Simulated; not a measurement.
# What PBE and HSE06 cost for CeSe2

The system is a crystal of composition CeSe2. A run at the HSE06 level (6 atoms, 4×4×4 k mesh) needed 1.9 min, on 4 threads of an AMD EPYC 7B13 (Zen 3). Every run below took under five minutes.

Cell: 6 atoms, space group Fm-3m, edges of 4.883, 6.900 and 4.878 Å, angles of 90°, 27.40 Å³ per atom. Single points with forces, stress, populations and fields on a grid, run with an electronic-structure code. Settings: no spin polarisation. Each one ran with 4 threads of an AMD EPYC 7B13 (Zen 3).

| Method | Basis | k mesh | Gap (eV) | Pressure (GPa) | Wall time | Notes |
| --- | --- | --- | --- | --- | --- | --- |
| PBE | PAW, 420 eV | 6×4×6 | 0.67 | 0.0 | 35 s | also bands on a path, DOS and Bader charges |
| r²SCAN | PAW, 500 eV | 6×4×6 | 0.78 | −0.6 | 31 s |  |
| HSE06 | PAW, 420 eV | 4×4×4 | 1.28 | −2.3 | 1.9 min |  |

No ratio to PBE is drawn for r²SCAN or HSE06, since the runs differ in settings.

Starting cell: 6 atoms, edges of 4.902, 6.915 and 4.877 Å, angles of 90°, 27.55 Å³ per atom. Relaxation at fixed volume, computed with an electronic-structure code. Further output: fields on a grid. Settings: plane waves to 420 eV with PAW; a 4×4×4 k mesh; no spin polarisation. HSE06 took 2.0 min on 4 threads of an AMD EPYC 9R45 (Zen 5). Result: gap 1.27 eV.

The HSE06 (single point) run was launched with `dft run input.yaml --threads 4 --pin off --max-ram 8192MiB --backend cpu --events-out ev --progress --plain --runs-dir out`.

Each time is the wall time of a single run on a host shared with other jobs, which makes it rough. The program was a development build of December 2026, and later builds may differ in speed. Gaps are read on the k mesh, which can miss the band edges. The results hold for the settings shown, and need not be converged.
